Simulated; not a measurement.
# How long does r²SCAN take for AlSi2HO?

AlSi2HO (SMILES O=[Si]1[AlH][Si]1) has 5 atoms, and is taken here as neutral and with spin multiplicity 1. A run at the r²SCAN-D4/def2-SVP level (73 basis functions) needed 1.1 s, on 1 thread of an Intel Xeon 6975P-C (Granite Rapids). Every run below took under ten seconds.

Neighbour distances: Si–Si 2.29 Å, Al–Si 2.36 to 2.55 Å, Si–O 1.52 Å, Al–H 1.69 Å. Single points, computed with an electronic-structure code. Each run used 1 thread of an Intel Xeon 6975P-C (Granite Rapids).

| Method | Basis | Energy (hartree) | HOMO–LUMO gap (eV) | Wall time | Notes |
| --- | --- | --- | --- | --- | --- |
| r²SCAN-D4 | def2-SVP (73 functions) | −896.75957 | 1.51 | 1.1 s | no search from other starts |
| HF | STO-3G (33 functions) | −884.39665 | – | 0.32 s |  |

No cost ratio is given, since the runs differ in settings.

The r²SCAN-D4/def2-SVP run was launched with `dft run input.yaml --threads 1 --pin off --max-ram 2610MiB --events-out events.jsonl --progress --plain --runs-dir runs`.

Times are wall-clock times, each measured once on a shared host, where other jobs can slow it. The times of the program are those of a development build of December 2026. Unless noted, its times include a search for a lower state from other starts. Results belong to these settings; their convergence is not shown here.
